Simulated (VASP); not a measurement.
NaMnSe: results and run times by method

The system is a crystal of composition NaMnSe. A run at the HSE06 level (6 atoms, 3×3×2 k mesh) needed 42 min in VASP, with 1 MPI rank on an AMD EPYC (Zen 5).

Cell: 6 atoms, space group P4/nmm, edges of 4.111, 4.111 and 6.839 Å, angles of 90°, 19.27 Å³ per atom. Single point with forces, stress and populations, computed with VASP 6.6.1. Settings: plane waves to 500 eV with PAW (Mn_pv, Na_pv, Se); a 5×5×3 k mesh; noncollinear spin. PBE took 46 min with 1 MPI rank on an Intel Xeon. Result: no gap, pressure 0.8 GPa, largest force 0.164 eV/Å.

Another cell: 6 atoms, space group P4/nmm, edges of 4.099, 4.099 and 6.819 Å, angles of 90°, 19.10 Å³ per atom. Single point with forces, stress and populations, run with VASP 6.6.1. Settings: plane waves to 400 eV with PAW (Mn_pv, Na_pv, Se); a 3×3×2 k mesh; spin-polarised. HSE06 took 42 min with 1 MPI rank on an AMD EPYC (Zen 5). Result: no gap, pressure 5.3 GPa, largest force 0.572 eV/Å.

The forces show that the atoms are well away from equilibrium. The time of HSE06 includes a first step with PBE, which took 32 s.

Each step of the HSE06 run was launched with:
    mpirun -np 1 vasp_std > vasp.out

Times are wall-clock times, each measured once on a shared host, where other jobs can slow it. The 3×3×2 mesh is coarse, and a denser one would cost more. Results belong to these settings; their convergence is not shown here.
